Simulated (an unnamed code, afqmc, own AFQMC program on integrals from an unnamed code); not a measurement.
HfH3S3: results and run times by method

HfH3S3 has 7 atoms, and is taken here as neutral and with spin multiplicity 2. A run at the CCSD(T)/def2-QZVPP level (381 basis functions) took 2.0 min in the unnamed code, on one NVIDIA H100 GPU and 1 thread of an AMD EPYC 7R13 (Zen 3).

Neighbour distances: Hf–S 2.43 Å, S–H 1.36 Å. Single points, computed with the unnamed code. Settings: unrestricted; core potential. Each one ran with one NVIDIA H100 GPU and 1 thread of an AMD EPYC 7R13 (Zen 3).

Method   Basis                       Energy (hartree)  Correlation energy (hartree)  Wall time  Notes
PBE      def2-TZVP (169 functions)   −1244.05082       –                             13 s
r²SCAN   def2-TZVP (169 functions)   −1244.49143       –                             15 s
B3LYP    def2-TZVP (169 functions)   −1244.61619       –                             16 s
PBE0     def2-TZVP (169 functions)   −1244.11566       –                             18 s
ωB97M-V  def2-TZVP (169 functions)   −1244.39184       –                             29 s
B2PLYP   def2-TZVP (169 functions)   −1243.98558       –                             14 s       19 frozen orbitals
CCSD(T)  def2-TZVPP (224 functions)  −1242.70654       −0.71606                      26 s       19 frozen orbitals
CCSD(T)  def2-QZVPP (381 functions)  −1242.79090       −0.76591                      2.0 min    19 frozen orbitals

No ratio to PBE/def2-TZVP is drawn for the higher levels, because of different settings or searches for a lower state.

The geometry is the same as above. Single point, run with afqmc (an in-house AFQMC program). Settings: def2-SVP (101 functions); unrestricted; 25 correlated electrons; integrals made beforehand. AFQMC/CISD (phaseless, with the CISD trial state; statistical error 0.25 millihartree) result: energy −1242.10125 hartree.

The CCSD(T)/def2-QZVPP run was launched with:
    dft run in.yaml --threads 1 --pin off --events-out ev --progress --plain --max-ram 24576MiB --backend cuda --devices 0, --max-vram 18GiB

Times are wall-clock times, each measured once on a host shared with other jobs, which makes it rough. Other jobs may have used the GPU too. The unnamed code was a development build of December 2026, and later builds may differ in speed. Unless noted, its times include a search for a lower state from other starts. Results belong to these settings; their convergence is not shown here.
